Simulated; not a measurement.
# ScBi3: results and run times by method

The system is a crystal of composition ScBi3. A relaxation of cell and atoms at the r²SCAN level (4 atoms, 14×14×14 k mesh) finished in 66 s, on 4 threads of an Intel Xeon 6975P-C (Granite Rapids). Every run below took under five minutes.

Starting cell: 4 atoms, space group I4/mmm, edges of 6.324 Å, angles of 137.1°, 137.1° and 62.4°, 29.00 Å³ per atom. Relaxations of cell and atoms, computed with an electronic-structure code. Settings: a 14×14×14 k mesh; no spin polarisation.

| Method | Basis | Relaxed volume (Å³/atom) | Gap (eV) | Wall time | Hardware |
| --- | --- | --- | --- | --- | --- |
| PBE | PAW, 420 eV | 29.00 | none | 2.0 min | 1 thread, Intel Xeon 6975P-C (Granite Rapids) |
| r²SCAN | PAW, 500 eV | 28.61 | none | 66 s | 4 threads, Intel Xeon 6975P-C (Granite Rapids) |

No cost ratio is given, since the runs differ in hardware and settings.

The r²SCAN run was launched with `dft run input.yaml --threads 4 --pin off --max-ram 10240MiB --backend cpu --events-out ev --progress --plain --runs-dir out`.

Each time is the wall time of a single run on a host shared with other jobs, which makes it rough. The program was a development build of December 2026, and later builds may differ in speed. The results hold for the settings shown, and need not be converged.
